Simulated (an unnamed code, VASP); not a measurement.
# How long does r²SCAN take for Ta6C3?

The system is a slab of composition Ta6C3. A run at the r²SCAN level (9 atoms, 12×12×1 k mesh) needed 26 min in VASP, with 1 MPI rank on an AMD EPYC 9R14 (Zen 4).

Cell: 9 atoms, edges of 3.110, 3.110 and 27.391 Å, angles of 90°, 90° and 120°. Single point with forces and stress, run with VASP 6.6.1. Settings: plane waves to 520 eV with PAW (C, Ta_pv); a 12×12×1 k mesh; no spin polarisation. r²SCAN took 26 min with 1 MPI rank on an AMD EPYC 9R14 (Zen 4). Result: no gap, largest force 0.061 eV/Å.

The time of r²SCAN includes a first step with PBE, which took 4.5 min.

Starting cell: 9 atoms, edges of 3.110, 3.110 and 27.391 Å, angles of 90°, 90° and 120°. Its atoms' positions may differ from those above. Relaxation of the atoms, run with the unnamed code. Further output: fields on a grid. Settings: plane waves to 500 eV with PAW; a 12×12×1 k mesh; no spin polarisation; r²SCAN. Result: no gap.

Another structure of this composition, at the start: 9 atoms, edges of 3.122, 3.122 and 27.433 Å, angles of 90°, 90° and 120°. Relaxation of the atoms, computed with the unnamed code. Further output: fields on a grid. Settings: plane waves to 420 eV with PAW; a 12×12×1 k mesh; no spin polarisation; PBE. Result: no gap.

Each step of the r²SCAN (VASP) run was launched with `mpirun -np 1 vasp_std > vasp.out`.

Times are wall-clock times, each measured once on a host shared with other jobs, which makes it rough. Results belong to these settings; their convergence is not shown here.
